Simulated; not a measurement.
# The cost of calculations on CH12N2Si

CH12N2Si has 16 atoms, and is taken here as neutral and with spin multiplicity 1. A run at the CCSD(T)/def2-TZVPP level (303 basis functions) took 2.6 min, on 8 threads of an Arm Neoverse V2. Every run below took under five minutes.

Neighbour distances include: Si–N 1.80 Å, Si–C 2.13 Å, Si–H 1.50 to 1.54 Å, N–H 1.01 to 1.22 Å. No bond of normal length joins CH8NSi and NH4, which come within 1.50 Å. The geometry comes from a search for a transition state. Single points, computed with an electronic-structure code. Each run used 8 threads of an Arm Neoverse V2.

| Method | Basis | Energy (hartree) | Correlation energy (hartree) | HOMO–LUMO gap (eV) | Wall time | Notes |
| --- | --- | --- | --- | --- | --- | --- |
| BLYP-D4 | def2-TZVPP (303 functions) | −444.25542 | – | – | 1.4 s |  |
| PBE-D4 | def2-TZVPP (303 functions) | −443.97609 | – | – | 1.4 s |  |
| B97M-V | def2-TZVPP (303 functions) | −444.22771 | – | – | 5.0 s |  |
| r²SCAN-D4 | def2-TZVPP (303 functions) | −444.20686 | – | – | 2.7 s |  |
| HF | STO-3G (36 functions) | −437.24318 | – | – | 0.10 s |  |
| B3LYP-D4 | def2-TZVPP (303 functions) | −444.37184 | – | – | 1.8 s |  |
| PBE0-D4 | def2-TZVPP (303 functions) | −444.02117 | – | 5.72 | 1.9 s |  |
| ωB97M-V | def2-TZVPP (303 functions) | −444.19610 | – | – | 5.5 s |  |
| B2PLYP | def2-TZVPP (303 functions) | −444.05571 | – | – | 3.6 s | 8 frozen orbitals |
| MP2 | def2-QZVPP (601 functions) | −443.54935 | −0.88935 | – | 18 s | 8 frozen orbitals |
| RPA@PBE | def2-TZVPP (303 functions) | −444.01188 | −1.42218 | – | 3.8 s | 8 frozen orbitals |
| CCSD(T) | def2-TZVPP (303 functions) | −443.56367 | −0.92084 | – | 2.6 min | 8 frozen orbitals |

At the same numerical settings on the same kind of machine, B2PLYP/def2-TZVPP took about 2.6 times as long as PBE-D4/def2-TZVPP, RPA@PBE/def2-TZVPP about 2.8 times and CCSD(T)/def2-TZVPP about 110 times. No ratio to PBE-D4/def2-TZVPP is drawn for MP2/def2-QZVPP, since the runs differ in settings.

The CCSD(T)/def2-TZVPP run was launched with `dft run in.yaml --threads 8 --pin off --events-out ev --progress --plain --max-ram 19148MiB`.

Times are wall-clock times, each measured once on a host shared with other jobs, which makes it rough. The times of the program are those of a development build of December 2026. Unless noted, its times include a search for a lower state from other starts. Results belong to these settings; their convergence is not shown here.
